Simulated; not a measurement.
# What HF and r²SCAN cost for C3H2AlO

C3H2AlO (SMILES C#C[CH]1[O+]=[Al-2]1) has 7 atoms, and is taken here with a charge of −1 and with spin multiplicity 1. A run at the r²SCAN-D4/def2-SVPD level (123 basis functions) took 1.6 s, on 2 threads of an Arm Neoverse V2.

Neighbour distances include: Al–O 1.75 Å, Al–C 2.07 Å, C–O 1.49 Å, C–C 1.21 to 1.41 Å. Single points, computed with an electronic-structure code. Each run used 2 threads of an Arm Neoverse V2.

| Method | Basis | Energy (hartree) | Wall time | Notes |
| --- | --- | --- | --- | --- |
| r²SCAN-D4 | def2-SVPD (123 functions) | −432.78602 | 1.6 s | no search from other starts |
| HF | STO-3G (31 functions) | −425.93044 | 0.10 s |  |

No ratio is drawn from the two times, since the runs differ in settings.

The r²SCAN-D4/def2-SVPD run was launched with `dft run input.yaml --threads 2 --pin off --max-ram 4350MiB --events-out events.jsonl --progress --plain --runs-dir runs`.

Times are wall-clock times, each measured once on a host shared with other jobs, which makes it rough. The times of the program are those of a development build of December 2026. Unless noted, its times include a search for a lower state from other starts. The results hold for the settings shown, and need not be converged.
